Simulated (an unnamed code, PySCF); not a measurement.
# Timings for Li2H2: PBE and more

Li2H2 has 4 atoms, and is taken here with a charge of +1 and with spin multiplicity 2.

Neighbour distances: Li–Li 2.20 Å, Li–H 1.68 to 1.69 Å. Single points, computed with PySCF 2.14.0. Settings: STO-6G (12 functions); unrestricted. Each run used 1 thread of an Arm Neoverse V1.

| Method | Energy (hartree) | Correlation energy (hartree) | Wall time |
| --- | --- | --- | --- |
| PBE | −15.80806 | – | 2.3 s |
| SVWN5 | −15.55366 | – | 1.9 s |
| r²SCAN | −15.85321 | – | 3.9 s |
| B3LYP | −15.88288 | – | 2.8 s |
| M06-2X | −15.84416 | – | 3.6 s |
| PBE0 | −15.81685 | – | 2.5 s |
| B2PLYP | −15.82074 | – | 2.6 s |
| MP2 | −15.71923 | −0.01737 | 0.78 s |
| CISD | −15.73353 | −0.03168 | 0.84 s |
| CCSD(T) | −15.73370 | −0.03184 | 0.91 s |
| CCSDT | −15.73378 | −0.03193 | 1.3 s |

With matching settings and hardware, M06-2X took about as long as r²SCAN. No ratio to r²SCAN is drawn for the other higher levels, because of a very short run.

The geometry is the same as above. Single points, computed with the unnamed code. Settings: STO-3G (12 functions); unrestricted. Each one ran with 1 thread of an AMD EPYC 9R45 (Zen 5).

| Method | Energy (hartree) | Correlation energy (hartree) | Notes |
| --- | --- | --- | --- |
| PBE | −15.62663 | – |  |
| r²SCAN | −15.67106 | – |  |
| HSE06 | −15.63383 | – |  |
| B2PLYP | −15.63824 | – | no frozen orbitals |
| RPA@PBE | −15.58498 | −0.07284 | no frozen orbitals |
| full CI | −15.55281 | – | no frozen orbitals |

No ratio to PBE is drawn for the higher levels, because of searches for a lower state.

The full CI/STO-3G run was launched with `dft run job.yaml --threads 1 --pin off --max-ram 2610MiB --events-out events.jsonl --progress --plain --runs-dir runs`.

Times are wall-clock times, each measured once on a shared host, where other jobs can slow it. The unnamed code was a development build of December 2026. Results belong to these settings; their convergence is not shown here.
